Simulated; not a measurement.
# How long does CCSD(T) take for Si2SbH6?

Si2SbH6 (SMILES [SiH3][Sb][SiH3]) has 9 atoms, and is taken here as neutral and with spin multiplicity 2. A run at the CCSD(T)/def2-TZVPP level (218 basis functions) finished in 5.1 min, on 4 threads of an Arm Neoverse V1. Every run below took under ten minutes.

Neighbour distances: Si–Sb 2.56 Å, Si–H 1.49 Å. Single points, run with an electronic-structure code. Settings: unrestricted; core potential. Each one ran with 4 threads of an Arm Neoverse V1.

| Method | Basis | Energy (hartree) | Correlation energy (hartree) | Dipole (D) | Wall time | Notes |
| --- | --- | --- | --- | --- | --- | --- |
| BLYP-D4 | def2-TZVPP (218 functions) | −822.80190 | – | – | 3.0 s |  |
| revPBE-D4 | def2-TZVPP (218 functions) | −822.80179 | – | – | 2.9 s |  |
| B97M-V | def2-TZVPP (218 functions) | −822.70001 | – | – | 14 s |  |
| r²SCAN-D4 | def2-TZVPP (218 functions) | −822.89557 | – | 0.14 | 7.5 s | also forces |
| BHLYP-D4 | def2-TZVPP (218 functions) | −822.80094 | – | – | 5.5 s |  |
| HSE06-D4 | def2-TZVPP (218 functions) | −822.60408 | – | – | 6.5 s |  |
| PBE0-D4 | def2-TZVPP (218 functions) | −822.62004 | – | – | 6.5 s |  |
| B2PLYP | def2-TZVPP (218 functions) | −822.39408 | – | – | 7.5 s | 14 frozen orbitals |
| MP2 | def2-QZVPP (402 functions) | −821.51139 | −0.84485 | – | 28 s | 14 frozen orbitals |
| RPA@PBE | def2-TZVPP (218 functions) | −821.58724 | −0.99238 | – | 6.5 s | 14 frozen orbitals |
| CCSD(T) | def2-TZVPP (218 functions) | −821.29495 | −0.64795 | – | 5.1 min | 14 frozen orbitals |

No ratio to BLYP-D4/def2-TZVPP is drawn for the higher levels, because of different settings or searches for a lower state.

The CCSD(T)/def2-TZVPP run was launched with `dft run in.yaml --threads 4 --pin off --events-out ev --progress --plain --max-ram 10444MiB`.

Times are wall-clock times, each measured once on a shared host, where other jobs can slow it. The times of the program are those of a development build of December 2026. Unless noted, its times include a search for a lower state from other starts. The results hold for the settings shown, and need not be converged.
